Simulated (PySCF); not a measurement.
How long does PBE0 take for GeH4OF2?

GeH4OF2 (SMILES FF.[OH][GeH3]) has 8 atoms, and is taken here as neutral and with spin multiplicity 1. An NMR calculation at the PBE0/pcSseg-2 level (227 basis functions) took 33 s in PySCF, on 1 thread of an Arm Neoverse V1. Every run below took under a minute.

Neighbour distances: Ge–O 1.79 Å, F–F 1.38 Å, Ge–H 1.53 to 1.54 Å, O–H 0.96 Å. No bond of normal length joins GeH4O and F2, which come within 3.24 Å. TDDFT calculation with polarisability, computed with PySCF 2.14.0 (with in-house routines). Settings: def2-SVPD (139 functions); density fitting. CAM-B3LYP (6 singlets and 2 triplets) took 18 s on 1 thread of an Arm Neoverse V1. Result: lowest singlet excitation 4.83 eV, HOMO–LUMO gap 7.88 eV.

The geometry is the same as above. NMR calculation with field gradients, computed with PySCF 2.14.0 (with in-house routines). Settings: pcSseg-2 (227 functions); density fitting. PBE0 took 33 s on 1 thread of an Arm Neoverse V1. Result: mean H shielding 27.54 ppm, HOMO–LUMO gap 5.46 eV.

Each time is the wall time of a single run on a host shared with other jobs, which makes it rough. Results belong to these settings; their convergence is not shown here.
